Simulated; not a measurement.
# How long does r²SCAN take for Si4H6O?

Si4H6O (SMILES [SiH3]O[Si]#[Si][SiH3]) has 11 atoms, and is taken here as neutral and with spin multiplicity 1. A run at the r²SCAN-D4/def2-SVP level (116 basis functions) finished in 1.4 s, on 2 threads of an Intel Xeon 6975P-C (Granite Rapids). Every run below took under ten seconds.

Neighbour distances: Si–Si 2.28 to 2.32 Å, Si–O 1.60 to 1.67 Å, Si–H 1.46 to 1.48 Å. Single points, run with an electronic-structure code. Each one ran with 2 threads of an Intel Xeon 6975P-C (Granite Rapids).
- r²SCAN-D4 (def2-SVP, 116 functions; no search from other starts): 1.4 s; energy −1236.17529 hartree, HOMO–LUMO gap 0.54 eV
- HF (STO-3G, 47 functions): 0.16 s; energy −1219.66170 hartree

No ratio is drawn from the two times, since the runs differ in settings.

The r²SCAN-D4/def2-SVP run was launched with `dft run input.yaml --threads 2 --pin off --max-ram 4350MiB --events-out events.jsonl --progress --plain --runs-dir runs`.

Times are wall-clock times, each measured once on a shared host, where other jobs can slow it. The program was a development build of December 2026, and later builds may differ in speed. Unless noted, its times include a search for a lower state from other starts. The results hold for the settings shown, and need not be converged.
